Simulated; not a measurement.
# What PBE and PBE0 cost for C5H12AuN

C5H12AuN has 19 atoms, and is taken here with a charge of −1 and with spin multiplicity 2. A run at the PBE0-D4/def2-TZVPD level (373 basis functions) finished in 4.5 min, on 4 threads of an Intel Xeon Platinum 8259CL (Cascade Lake). Every run below took under five minutes.

Neighbour distances: Au–C 2.06 to 2.15 Å, C–N 1.16 to 1.41 Å, C–H 1.10 Å. Single points, run with an electronic-structure code. Settings: def2-TZVPD (373 functions); unrestricted; no search from other starts; core potential. Each run used 4 threads of an Intel Xeon Platinum 8259CL (Cascade Lake).
- PBE-D4 (started from an earlier run): 51 s; energy −387.97740 hartree
- r²SCAN-D4 (started from an earlier run): 1.9 min; energy −388.16785 hartree
- PBE0-D4: 4.5 min; energy −387.94496 hartree

No ratio to PBE-D4 is drawn for r²SCAN-D4 or PBE0-D4, because of different settings or a start from an earlier run. The highest filled level lies above zero in at least one run, where the extra charge is then held only by the finite basis.

The PBE0-D4 run was launched with `dft run in.yaml --threads 4 --pin off --events-out ev --progress --plain --max-ram 4787MiB`.

Each time is the wall time of a single run on a shared host, where other jobs can slow it. The times of the program are those of a development build of December 2026. The results hold for the settings shown, and need not be converged.
